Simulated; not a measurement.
# Au2S: results and run times by method

The system is a crystal of composition Au2S. A run at the r²SCAN level (6 atoms, 12×12×4 k mesh) needed 53 s, on 1 thread of an Intel Xeon at 2.7 GHz. Every run below took under five minutes.

Cell: 6 atoms, space group P-6m2, edges of 3.936, 3.936 and 9.956 Å, angles of 90°, 90° and 120°, 22.26 Å³ per atom. Single points with forces and stress, run with an electronic-structure code. Settings: a 12×12×4 k mesh; no spin polarisation. Hardware for each run: 1 thread of an Intel Xeon at 2.7 GHz.

| Method | Basis | Gap (eV) | Pressure (GPa) | Largest force (eV/Å) | Wall time | Notes |
| --- | --- | --- | --- | --- | --- | --- |
| PBE | PAW, 420 eV | none | 0.0 | 0.003 | 3.0 min | also bands on a path, DOS, Bader charges, populations and fields on a grid |
| r²SCAN | PAW, 500 eV | none | −2.3 | 0.092 | 53 s |  |

No ratio is drawn from the two times, since the runs differ in settings.

Starting cell: 3 atoms, space group P-6m2, edges of 2.666, 2.666 and 13.429 Å, angles of 90°, 90° and 120°, 27.55 Å³ per atom. Relaxation of cell and atoms, computed with an electronic-structure code. Settings: plane waves to 500 eV with PAW; a 12×12×2 k mesh; no spin polarisation. r²SCAN+rVV10 took 97 s on 2 threads of an AMD EPYC 9R45 (Zen 5). Result: relaxed volume 17.89 Å³/atom, no gap.

The r²SCAN run was launched with `dft run input.yaml --threads 1 --pin off --max-ram 2560MiB --backend cpu --events-out ev --progress --plain --runs-dir out`.

Times are wall-clock times, each measured once on a host shared with other jobs, which makes it rough. The times of the program are those of a development build of December 2026. Results belong to these settings; their convergence is not shown here.
